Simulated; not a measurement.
CaWO4 at 2 levels of theory: results, times and hardware

The system is a crystal of composition CaWO4. A relaxation of cell and atoms at the r²SCAN+rVV10 level (6 atoms, 6×6×6 k mesh) finished in 79 s, on 2 threads of an Arm Neoverse V1.

Starting cell: 6 atoms, space group I4, edges of 4.717 Å, angles of 114.3°, 114.3° and 100.2°, 13.21 Å³ per atom. Relaxation of cell and atoms, computed with an electronic-structure code. Settings: plane waves to 500 eV with PAW; a 6×6×6 k mesh; no spin polarisation. r²SCAN+rVV10 took 79 s on 2 threads of an Arm Neoverse V1. Result: relaxed volume 13.06 Å³/atom, gap 0.32 eV.

Starting cell: 6 atoms, space group P1, edges of 4.784, 4.683 and 4.789 Å, angles of 114.7°, 115.5° and 99.5°, 13.29 Å³ per atom. Relaxation of cell and atoms, run with an electronic-structure code. Further output: fields on a grid. Settings: plane waves to 420 eV with PAW; a 6×6×6 k mesh; no spin polarisation. PBEsol took 7.4 min on 2 threads of an Arm Neoverse V1. Result: relaxed volume 14.11 Å³/atom, gap 4.07 eV.

The r²SCAN+rVV10 run was launched with:
    dft run input.yaml --threads 2 --pin off --max-ram 2211MiB --backend cpu --events-out ev --progress --plain --runs-dir out

Each time is the wall time of a single run on a shared host, where other jobs can slow it. The program was a development build of December 2026, and later builds may differ in speed. Gaps are read on the k mesh, which can miss the band edges. Results belong to these settings; their convergence is not shown here.
